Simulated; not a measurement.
# Timings for Si2H4OF2: revPBE0 and PBE0

Si2H4OF2 has 9 atoms, and is taken here with a charge of −1 and with spin multiplicity 2. A run at the PBE0/def2-TZVPD level (242 basis functions) finished in 19 s, on 1 thread of an Intel Xeon 6975P-C (Granite Rapids). Every run below took under a minute.

Neighbour distances: Si–F 1.61 Å, Si–O 1.62 to 1.67 Å, Si–H 1.47 to 1.49 Å. Single point, computed with an electronic-structure code. Settings: def2-TZVPD (242 functions); unrestricted; no search from other starts. PBE0 took 19 s on 1 thread of an Intel Xeon 6975P-C (Granite Rapids). Result: energy −856.11960 hartree.

Another geometry was used too. Neighbour distances: Si–F 1.58 Å, Si–O 1.60 to 1.64 Å, Si–H 1.46 to 1.48 Å. Single point with forces, computed with an electronic-structure code. Settings: aug-cc-pVDZ (159 functions); unrestricted. revPBE0 took 45 s on 4 threads of an Intel Xeon Platinum 8375C (Ice Lake). Result: energy −856.24391 hartree.

The PBE0/def2-TZVPD run was launched with `dft run input.yaml --threads 1 --pin off --max-ram 2610MiB --events-out events.jsonl --progress --plain --runs-dir runs`.

Each time is the wall time of a single run on a host shared with other jobs, which makes it rough. The times of the program are those of a development build of December 2026. Unless noted, its times include a search for a lower state from other starts. Results belong to these settings; their convergence is not shown here.
